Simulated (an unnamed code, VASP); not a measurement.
SiC3: results and run times by method

The system is a crystal of composition SiC3. A run at the G₀W₀@PBE level (4 atoms, 6×6×6 k mesh) needed 8.9 min in the unnamed code, on 2 threads of an Arm Neoverse V1.

Cell: 4 atoms, space group R3m, edges of 4.948 Å, angles of 33.2°, 8.10 Å³ per atom. Single points, computed with the unnamed code. Settings: no spin polarisation.

Method      Basis                                k mesh    Gap (eV)  Pressure (GPa)  Largest force (eV/Å)  Correlation energy (eV/atom)  Wall time  Hardware                                            Notes
PBE         PAW, 420 eV                          10×10×10  1.59      3.3             0.347                 –                             3.6 s      2 threads, Arm Neoverse V1                          also forces, stress and bands on a path
r²SCAN      PAW, 500 eV                          8×8×8     1.90      0.0             0.002                 –                             4.0 s      2 threads, Arm Neoverse V1                          also forces and stress
HSE06       PAW, 420 eV                          6×6×6     2.52      −3.2            0.305                 –                             18 s       4 threads, Intel Xeon 6975P-C (Granite Rapids)      also forces, stress and bands on a path
HSE06       PAW, 420 eV                          8×8×8     2.52      −3.3            0.301                 –                             2.6 min    2 threads, Arm Neoverse V1                          also forces, stress and bands on a path
PBE0        PAW, 420 eV                          8×8×8     3.25      −3.5            0.304                 –                             2.6 min    2 threads, Arm Neoverse V1                          also forces, stress and bands on a path
RPA@PBE     norm-conserving potentials, 1116 eV  6×6×6     –         –               –                     −7.069                        15 min     1 × NVIDIA H100 + 2 threads, AMD EPYC 7R13 (Zen 3)  response to 266 eV, extrapolated
G₀W₀@HSE06  PAW, 420 eV                          6×6×6     2.81      –               –                     –                             3.9 min    2 threads, Arm Neoverse V1                          121 empty bands; screening to 140 eV; contour deformation
G₀W₀@LDA    PAW, 420 eV                          6×6×6     2.43      –               –                     –                             2.8 min    2 threads, Arm Neoverse V1                          121 empty bands; screening to 140 eV; contour deformation
G₀W₀@PBE    PAW, 420 eV                          6×6×6     2.54      –               –                     –                             8.9 min    2 threads, Arm Neoverse V1                          223 empty bands; screening to 210 eV; contour deformation

No ratio to PBE is drawn for the higher levels, since the runs differ in hardware or settings. The 2.81 eV of G₀W₀@HSE06 is a quasiparticle gap; its starting point has 2.52 eV.

The cell is the same as above. Single points, run with VASP 6.6.1. Settings: a 6×6×6 k mesh; no spin polarisation.

Method    Basis                      Gap (eV)  Pressure (GPa)  Largest force (eV/Å)  Hardware                                               Notes
PBE       PAW (C, Si), 520 eV        1.58      3.4             0.293                 1 MPI rank, Intel Xeon Platinum 8259CL (Cascade Lake)  also forces and stress
r²SCAN    PAW (C, Si), 520 eV        1.90      0.1             0.092                 1 MPI rank, Intel Xeon Platinum 8259CL (Cascade Lake)  also forces, stress and fields on a grid
HSE06     PAW (C, Si), 520 eV        2.52      −3.5            0.273                 1 MPI rank, Intel Xeon Platinum 8259CL (Cascade Lake)  also forces and stress
G₀W₀@PBE  PAW (C_GW, Si_GW), 500 eV  2.42      –               –                     1 MPI rank, AMD EPYC (Zen 5)                           143 bands; screening to 150 eV; PRECFOCK = Fast

From PBE to HSE06 the gap goes from 1.58 to 2.52 eV. The 2.42 eV of G₀W₀@PBE is a quasiparticle gap; its starting point has 1.58 eV.

Starting cell: 4 atoms, space group R3m, edges of 2.854, 2.854 and 4.943 Å, angles of 73.2°, 73.2° and 60°, 8.22 Å³ per atom. Relaxations of cell and atoms, computed with VASP 6.6.1. Settings: a 9×9×8 k mesh; no spin polarisation; symmetry off.

Method  Basis                Relaxed volume (Å³/atom)  Gap (eV)  Hardware
PBE     PAW (C, Si), 600 eV  8.18                      1.48      1 MPI rank, Intel Xeon
r²SCAN  PAW (C, Si), 660 eV  8.09                      1.87      1 MPI rank, AMD EPYC (Zen 3)

The G₀W₀@PBE (unnamed code) run was launched with:
    dft run input.yaml --threads 2 --pin off --max-ram 3686MiB --backend cpu --events-out ev --progress --plain --runs-dir out

Each time is the wall time of a single run on a host shared with other jobs, which makes it rough. Other jobs may have used the GPU too. The unnamed code was a development build of December 2026, and later builds may differ in speed. Gaps are read on the k mesh, which can miss the band edges. The results hold for the settings shown, and need not be converged.
